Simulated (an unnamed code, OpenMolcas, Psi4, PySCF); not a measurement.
# How long does CCSD(T) take for C3H7N?

C3H7N (SMILES C1CNC1) has 11 atoms, and is taken here as neutral and with spin multiplicity 1. A run at the CCSD(T)/cc-pVDZ level (91 basis functions) needed 24 s in the unnamed code, on 1 thread of an Arm Neoverse V1.

Neighbour distances: C–N 1.47 Å, C–C 1.54 Å, N–H 1.01 Å, C–H 1.09 to 1.10 Å. Single points, computed with the unnamed code. Settings: cc-pVDZ (91 functions). Each run used 1 thread of an Arm Neoverse V1.

| Method | Energy (hartree) | Correlation energy (hartree) | HOMO–LUMO gap (eV) | Wall time | Notes |
| --- | --- | --- | --- | --- | --- |
| BLYP | −173.14229 | – | 5.58 | 6.9 s |  |
| revPBE | −173.19281 | – | 5.77 | 6.9 s |  |
| r²SCAN | −173.13774 | – | 6.69 | 12 s |  |
| HF | −172.09289 | – | 14.92 | 2.9 s |  |
| HSE06 | −173.03036 | – | 7.35 | 7.8 s |  |
| PBE0 | −173.04044 | – | 8.14 | 7.2 s |  |
| ωB97M-V | −173.15329 | – | 12.22 | 61 s |  |
| B2PLYP | −173.04467 | – | – | 10 s | 4 frozen orbitals |
| MP2 | −172.68288 | −0.58999 | – | 3.3 s | 4 frozen orbitals |
| RPA@PBE | −173.02540 | −0.95994 | – | 12 s | 4 frozen orbitals |
| CCSD(T) | −172.74883 | −0.65594 | – | 24 s | 4 frozen orbitals |

At the same numerical settings on the same kind of machine, B2PLYP took about 1.5 times as long as BLYP, MP2 about 0.48 times and RPA@PBE about 1.8 times. A ratio under one can come from fewer iterations or a quieter host. No ratio to BLYP is drawn for CCSD(T), since the runs differ in settings. MP2 gives 90 % of the correlation energy of CCSD(T).

The geometry is the same as above. Single points, run with Psi4 1.11. Settings: cc-pVDZ (91 functions).

| Method | Energy (hartree) | Correlation energy (hartree) | HOMO–LUMO gap (eV) | Dipole (D) | Hardware | Notes |
| --- | --- | --- | --- | --- | --- | --- |
| PBE | −173.01045 | – | 5.72 | 1.02 | 1 thread, AMD EPYC 7R43 (Zen 3) | also forces |
| r²SCAN | −173.13774 | – | 6.69 | 1.09 | 1 thread, AMD EPYC 7R43 (Zen 3) | also forces |
| HF | −172.09289 | – | 14.92 | 1.28 | 1 thread, Intel Xeon 6975P-C (Granite Rapids) | also forces |
| B3LYP | −173.24369 | – | 7.52 | 1.08 | 1 thread, Intel Xeon Platinum 8259CL (Cascade Lake) |  |
| DSD-PBEP86 | −172.86489 | – | – | – | 1 thread, Intel Xeon Platinum 8259CL (Cascade Lake) | 4 frozen orbitals; density fitting for correlation |
| MP2 | −172.68288 | −0.58999 | – | – | 1 thread, Intel Xeon 6975P-C (Granite Rapids) | 4 frozen orbitals |
| MP3 | −172.72254 | −0.62965 | – | – | 1 thread, Intel Xeon Platinum 8259CL (Cascade Lake) | 4 frozen orbitals |
| CCSD(T) | −172.74883 | −0.65594 | – | – | 1 thread, Intel Xeon 6975P-C (Granite Rapids) | 4 frozen orbitals |

MP2 gives 90 % of the correlation energy of CCSD(T).

The geometry is the same as above. Single points, run with PySCF 2.14.0.

| Method | Basis | Energy (hartree) | Correlation energy (hartree) | HOMO–LUMO gap (eV) | Dipole (D) | Hardware | Notes |
| --- | --- | --- | --- | --- | --- | --- | --- |
| PBE | cc-pVDZ (91 functions) | −173.01045 | – | 5.72 | 1.02 | 1 thread, Arm Neoverse V1 |  |
| r²SCAN | cc-pVDZ (91 functions) | −173.13773 | – | 6.69 | 1.09 | 1 thread, Arm Neoverse V1 |  |
| PBE0 | cc-pVDZ (91 functions) | −173.04044 | – | 8.14 | 1.12 | 1 thread, Arm Neoverse V1 |  |
| B2PLYP | cc-pVDZ (91 functions) | −173.04467 | – | – | – | 1 thread, Arm Neoverse V1 | 4 frozen orbitals |
| MP2 | aug-cc-pVDZ (155 functions) | −172.71774 | −0.61444 | – | – | 1 thread, Intel Xeon at 2.7 GHz | 4 frozen orbitals; also forces |
| CCSD(T) | cc-pVDZ (91 functions) | −172.74883 | −0.65594 | – | – | 1 thread, Arm Neoverse V1 | 4 frozen orbitals |

The geometry is the same as above. Single points, run with OpenMolcas 26.06. Settings: cc-pVDZ (91 functions). Hardware for each run: 1 thread of an Arm Neoverse V1.

| Method | Energy (hartree) | Correlation energy (hartree) | HOMO–LUMO gap (eV) | Dipole (D) | Notes |
| --- | --- | --- | --- | --- | --- |
| PBE | −173.01045 | – | 5.72 | 1.02 | also forces |
| r²SCAN | −173.13773 | – | 6.69 | 1.09 | also forces |
| HF | −172.09289 | – | 14.92 | 1.28 | also forces |
| B3LYP | −173.24369 | – | 7.52 | 1.08 | also forces |
| B2PLYP | −173.04467 | – | – | – | 4 frozen orbitals |
| MP2 | −172.68288 | −0.58999 | – | – | 4 frozen orbitals |
| CCSD(T) | −172.74883 | −0.65594 | – | – | 4 frozen orbitals |

MP2 gives 90 % of the correlation energy of CCSD(T).

The CCSD(T)/cc-pVDZ (unnamed code) run was launched with `dft run in.yaml --threads 1 --pin off --max-ram 3480MiB --events-out events.jsonl --progress --plain --runs-dir runs`.

Times are wall-clock times, each measured once on a host shared with other jobs, which makes it rough. The unnamed code was a development build of December 2026, and later builds may differ in speed. Unless noted, its times include a search for a lower state from other starts. The results hold for the settings shown, and need not be converged.
